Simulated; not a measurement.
# What PBE and CCSD(T) cost for SiHOBr

SiHOBr has 4 atoms, and is taken here as neutral and with spin multiplicity 1. A run at the CCSD(T)/def2-TZVPP level (135 basis functions) finished in 20 s, on 2 threads of an Arm Neoverse V2. Every run below took under a minute.

Neighbour distances: O–Br 1.85 Å, Si–O 1.65 Å, Si–H 1.53 Å. Single points, computed with an electronic-structure code. Settings: def2-TZVPP (135 functions). Each run used 2 threads of an Arm Neoverse V2.

| Method | Energy (hartree) | Correlation energy (hartree) | HOMO–LUMO gap (eV) | Wall time | Notes |
| --- | --- | --- | --- | --- | --- |
| PBE-D4 | −2938.84909 | – | – | 1.2 s |  |
| r²SCAN-D4 | −2939.37026 | – | – | 3.1 s |  |
| B3LYP-D4 | −2939.50885 | – | – | 1.9 s |  |
| PBE0-D4 | −2938.95024 | – | 4.27 | 1.9 s |  |
| ωB97M-V | −2939.26987 | – | – | 6.5 s |  |
| CCSD(T) | −2937.42588 | −0.66174 | – | 20 s | 15 frozen orbitals |

On like hardware and at like settings, r²SCAN-D4 took about 2.6 times as long as PBE-D4, ωB97M-V about 5.4 times and CCSD(T) about 16 times.

The CCSD(T) run was launched with `dft run in.yaml --threads 2 --pin off --events-out ev --progress --plain --max-ram 4352MiB`.

Each time is the wall time of a single run on a shared host, where other jobs can slow it. The times of the program are those of a development build of December 2026. Unless noted, its times include a search for a lower state from other starts. Results belong to these settings; their convergence is not shown here.
